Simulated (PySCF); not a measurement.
# C5H18Si4: results and run times by method

C5H18Si4 (SMILES CC1CC([SiH]([SiH3])[SiH2][SiH3])C1) has 27 atoms, and is taken here as neutral and with spin multiplicity 1. An NMR calculation at the PBE0/pcSseg-1 level (271 basis functions) finished in 3.1 min in PySCF, on 1 thread of an Arm Neoverse N1. Every run below took under five minutes.

Neighbour distances include: Si–Si 2.34 to 2.35 Å, Si–C 1.89 Å, C–C 1.51 to 1.55 Å, Si–H 1.50 Å. NMR calculations, run with PySCF 2.14.0 (with in-house routines). Settings: pcSseg-1 (271 functions); density fitting. Hardware for each run: 1 thread of an Arm Neoverse N1.

| Method | Mean C shielding (ppm) | Mean H shielding (ppm) | HOMO–LUMO gap (eV) | Wall time | Notes |
| --- | --- | --- | --- | --- | --- |
| CAM-B3LYP | 154.6 | 28.84 | 9.40 | 3.3 min |  |
| PBE0 | 156.1 | 28.69 | 7.14 | 3.1 min | also field gradients and fields on a grid |

No ratio is drawn from the two times, since the runs differ in settings.

Each time is the wall time of a single run on a shared host, where other jobs can slow it. Results belong to these settings; their convergence is not shown here.
